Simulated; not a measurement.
# SrOs4As12 at 3 levels of theory: results, times and hardware

The system is a crystal of composition SrOs4As12. A relaxation of cell and atoms at the r²SCAN level (17 atoms, 6×6×6 k mesh) needed 2.9 min, on 4 threads of an Arm Neoverse V1.

Starting cell: 17 atoms, space group Im-3, edges of 7.490 Å, angles of 109.5°, 19.03 Å³ per atom. Relaxations of cell and atoms, computed with an electronic-structure code. Settings: a 6×6×6 k mesh; no spin polarisation. Each run used 4 threads of an Arm Neoverse V1.
- LDA (plane waves to 420 eV with PAW): 2.2 min; relaxed volume 18.01 Å³/atom, no gap
- PBE-D3(BJ) (plane waves to 420 eV with PAW): 97 s; relaxed volume 18.43 Å³/atom, no gap
- r²SCAN (plane waves to 500 eV with PAW): 2.9 min; relaxed volume 18.61 Å³/atom, no gap

No ratio to PBE-D3(BJ) is drawn for r²SCAN, since the runs differ in settings.

The r²SCAN run was launched with `dft run input.yaml --threads 4 --pin off --max-ram 10240MiB --backend cpu --events-out ev --progress --plain --runs-dir out`.

Times are wall-clock times, each measured once on a host shared with other jobs, which makes it rough. The times of the program are those of a development build of December 2026. The results hold for the settings shown, and need not be converged.
